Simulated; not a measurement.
# C2HAlF: results and run times by method

C2HAlF has 5 atoms, and is taken here as neutral and with spin multiplicity 2. A run at the CCSD(T)/def2-TZVPP level (149 basis functions) needed 81 s, on 2 threads of an Arm Neoverse V1. Every run below took under five minutes.

Neighbour distances: Al–C 1.88 to 1.90 Å, C–F 1.32 Å, C–C 1.33 Å, Al–H 1.57 Å. Single points, run with an electronic-structure code. Settings: def2-TZVPP (149 functions); unrestricted. Each run used 2 threads of an Arm Neoverse V1.
- PBE-D4: 2.6 s; energy −418.69226 hartree
- r²SCAN-D4: 7.0 s; energy −418.90318 hartree
- B3LYP-D4: 3.6 s; energy −419.03986 hartree
- PBE0-D4: 3.6 s; energy −418.71081 hartree
- ωB97M-V: 13 s; energy −418.94536 hartree
- CCSD(T) (8 frozen orbitals): 81 s; energy −418.25101 hartree, correlation energy −0.64287 hartree

No ratio to PBE-D4 is drawn for the higher levels, because of different settings or searches for a lower state.

The CCSD(T) run was launched with `dft run in.yaml --threads 2 --pin off --events-out ev --progress --plain --max-ram 4352MiB`.

Each time is the wall time of a single run on a host shared with other jobs, which makes it rough. The times of the program are those of a development build of December 2026. Unless noted, its times include a search for a lower state from other starts. The results hold for the settings shown, and need not be converged.
